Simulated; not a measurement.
# What HF and r²SCAN cost for Si3H2OF

Si3H2OF (SMILES F[Si]O[Si]=[SiH2]) has 7 atoms, and is taken here as neutral and with spin multiplicity 2. A run at the r²SCAN-D4/def2-SVP level (92 basis functions) needed 1.7 s, on 2 threads of an Intel Xeon 6975P-C (Granite Rapids). Every run below took under ten seconds.

Neighbour distances: Si–Si 2.21 Å, Si–F 1.65 Å, Si–O 1.60 to 1.67 Å, Si–H 1.48 to 1.49 Å. Single points, run with an electronic-structure code. Settings: unrestricted. Each one ran with 2 threads of an Intel Xeon 6975P-C (Granite Rapids).

| Method | Basis | Energy (hartree) | Wall time | Notes |
| --- | --- | --- | --- | --- |
| r²SCAN-D4 | def2-SVP (92 functions) | −1044.18822 | 1.7 s | no search from other starts |
| HF | STO-3G (39 functions) | −1029.78932 | 0.42 s |  |

No cost ratio is given, since the runs differ in settings.

The r²SCAN-D4/def2-SVP run was launched with `dft run input.yaml --threads 2 --pin off --max-ram 4350MiB --events-out events.jsonl --progress --plain --runs-dir runs`.

Each time is the wall time of a single run on a shared host, where other jobs can slow it. The times of the program are those of a development build of December 2026. Unless noted, its times include a search for a lower state from other starts. Results belong to these settings; their convergence is not shown here.
